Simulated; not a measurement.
How long does PBE0 take for Ge4Te3?

Ge4Te3 has 7 atoms, and is taken here with a charge of −1 and with spin multiplicity 2. A run at the PBE0-D4/def2-SVP level (206 basis functions) took 48 s, on 4 threads of an Intel Xeon at 2.5 GHz. Every run below took under a minute.

Neighbour distances: Ge–Te 2.58 to 2.95 Å, Ge–Ge 2.52 to 2.67 Å. Single points, computed with an electronic-structure code. Settings: def2-SVP (206 functions); unrestricted; no search from other starts; core potential. Each one ran with 4 threads of an Intel Xeon at 2.5 GHz.

Method   Energy (hartree)  Wall time  Notes
PBE-D4   −9110.08088       15 s       started from an earlier run
PBE0-D4  −9110.32347       48 s

No cost ratio is given, since the runs differ in settings. The highest filled level lies above zero in at least one run, where the extra charge is then held only by the finite basis.

The PBE0-D4 run was launched with:
    dft run in.yaml --threads 4 --pin off --events-out ev --progress --plain --max-ram 4787MiB

Each time is the wall time of a single run on a host shared with other jobs, which makes it rough. The times of the program are those of a development build of December 2026. Results belong to these settings; their convergence is not shown here.
